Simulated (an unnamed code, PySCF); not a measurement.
# What r²SCAN and CCSD(T) cost for C5H11PSi

C5H11PSi (SMILES CP1CC=C([SiH3])C1) has 18 atoms, and is taken here as neutral and with spin multiplicity 1. A run at the CCSD(T)/def2-SVP level (161 basis functions) needed 43 s in the unnamed code, on 4 threads of an Arm Neoverse V1.

Neighbour distances include: C–P 1.86 to 1.89 Å, Si–C 1.87 Å, C–C 1.35 to 1.52 Å, Si–H 1.49 to 1.50 Å. Single points, computed with the unnamed code. Each run used 4 threads of an Arm Neoverse V1.
- MP2 (def2-TZVPP, 393 functions; 15 frozen orbitals): 14 s; energy −826.60782 hartree, correlation energy −1.11560 hartree
- CCSD(T) (def2-SVP, 161 functions; 15 frozen orbitals): 43 s; energy −826.08611 hartree, correlation energy −1.02866 hartree

No cost ratio is given, since the runs differ in settings.

Another geometry was used too. Neighbour distances include: C–P 1.85 to 1.87 Å, Si–C 1.88 Å, C–C 1.33 to 1.50 Å, Si–H 1.46 to 1.47 Å. TDDFT calculation with polarisability, run with PySCF 2.14.0 (with in-house routines). Settings: def2-SVPD (236 functions); density fitting; PBE0 (6 singlets and 2 triplets). Result: lowest singlet excitation 5.21 eV, HOMO–LUMO gap 6.41 eV.

Neighbour distances include: C–P 1.85 to 1.87 Å, Si–C 1.88 Å, C–C 1.33 to 1.50 Å, Si–H 1.46 to 1.47 Å. Single point, computed with the unnamed code. Settings: def2-SVP (161 functions); no search from other starts. r²SCAN-D4 took 2.6 s on 4 threads of an Arm Neoverse V1. Result: energy −827.46574 hartree.

The CCSD(T)/def2-SVP run was launched with `dft run input.yaml --threads 4 --pin off --max-ram 7830MiB --events-out events.jsonl --progress --plain --runs-dir runs`.

Times are wall-clock times, each measured once on a host shared with other jobs, which makes it rough. The times of the unnamed code are those of a development build of December 2026. Unless noted, its times include a search for a lower state from other starts. The results hold for the settings shown, and need not be converged.
